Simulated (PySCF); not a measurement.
# What KT2 and PBE0 cost for C3H11AsGe

C3H11AsGe (SMILES CC[CH2][GeH2][AsH2]) has 16 atoms, and is taken here as neutral and with spin multiplicity 1. An NMR calculation at the PBE0/pcSseg-1 level (188 basis functions) needed 36 s in PySCF, on 1 thread of an Intel Xeon Platinum 8488C (Sapphire Rapids). Every run below took under a minute.

Neighbour distances include: Ge–As 2.43 Å, Ge–C 1.97 Å, C–C 1.52 to 1.53 Å, As–H 1.53 Å. NMR calculations, computed with PySCF 2.14.0 (with in-house routines). Settings: pcSseg-1 (188 functions); density fitting. Each run used 1 thread of an Intel Xeon Platinum 8488C (Sapphire Rapids).
- KT2: 40 s; mean C shielding 163.3 ppm, mean H shielding 29.24 ppm, HOMO–LUMO gap 5.70 eV
- PBE0 (also field gradients): 36 s; mean C shielding 166.4 ppm, mean H shielding 29.41 ppm, HOMO–LUMO gap 7.59 eV

No ratio is drawn from the two times, since the runs differ in settings.

Each time is the wall time of a single run on a shared host, where other jobs can slow it. Results belong to these settings; their convergence is not shown here.
